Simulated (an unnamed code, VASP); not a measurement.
# The cost of calculations on Sn3C

The system is a crystal of composition Sn3C. A run at the HSE06 level (4 atoms, 4×4×2 k mesh) finished in 86 min in VASP, with 1 MPI rank on a virtual AMD Turin.

Cell: 4 atoms, space group P-4m2, edges of 3.881, 3.881 and 6.558 Å, angles of 90°, 24.69 Å³ per atom. Single points with forces and stress, run with VASP 6.6.1. Settings: plane waves to 520 eV with PAW (C, Sn_d); no spin polarisation.

| Method | k mesh | Gap (eV) | Pressure (GPa) | Largest force (eV/Å) | Wall time | Hardware |
| --- | --- | --- | --- | --- | --- | --- |
| PBE | 6×6×4 | none | 1.8 | 0.093 | 59 s | 1 MPI rank, Intel Xeon (Emerald Rapids) |
| r²SCAN | 6×6×4 | none | 0.0 | 0.010 | 3.3 min | 1 MPI rank, Intel Xeon (Emerald Rapids) |
| HSE06 | 4×4×2 | none | −0.2 | 0.580 | 86 min | 1 MPI rank, virtual AMD Turin |

On like hardware and at like settings, r²SCAN took about 3.4 times as long as PBE. No ratio to PBE is drawn for HSE06, since the runs differ in hardware and settings. The times of r²SCAN and HSE06 include a first step with PBE, which took 43 s and 65 s. A busy host probably lengthened the run of HSE06.

Starting cell: 4 atoms, space group P-4m2, edges of 3.892, 3.892 and 6.713 Å, angles of 90°, 25.42 Å³ per atom. Relaxation of cell and atoms, computed with the unnamed code. Settings: plane waves to 500 eV with PAW; a 6×6×4 k mesh; no spin polarisation; r²SCAN. Result: relaxed volume 24.69 Å³/atom, no gap.

Each step of the HSE06 run was launched with `mpirun -np 1 vasp_std > vasp.out`.

Times are wall-clock times, each measured once on a shared host, where other jobs can slow it. The 4×4×2 mesh is coarse, and a denser one would cost more. Results belong to these settings; their convergence is not shown here.
